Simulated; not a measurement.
# MgCdSe2 at 2 levels of theory: results, times and hardware

The system is a crystal of composition MgCdSe2. A run at the r²SCAN level (8 atoms, 6×4×4 k mesh) took 1.8 min, on 1 thread of an Arm Neoverse V2. Every run below took under five minutes.

Cell: 8 atoms, space group Pmc2_1, edges of 4.327, 7.451 and 7.021 Å, angles of 90°, 28.29 Å³ per atom. Single points, computed with an electronic-structure code. Settings: a 6×4×4 k mesh; no spin polarisation. Each run used 1 thread of an Arm Neoverse V2.
- PBE (plane waves to 420 eV with PAW; started from an earlier run; also bands on a path): 4.2 min; gap 1.50 eV
- r²SCAN (plane waves to 500 eV with PAW; also forces and stress): 1.8 min; gap 2.04 eV, pressure −1.3 GPa, largest force 0.031 eV/Å

No cost ratio is given, since the runs differ in settings.

The r²SCAN run was launched with `dft run input.yaml --threads 1 --pin off --max-ram 2560MiB --backend cpu --events-out ev --progress --plain --runs-dir out`.

Each time is the wall time of a single run on a host shared with other jobs, which makes it rough. The times of the program are those of a development build of December 2026. Gaps are read on the k mesh, which can miss the band edges. The results hold for the settings shown, and need not be converged.
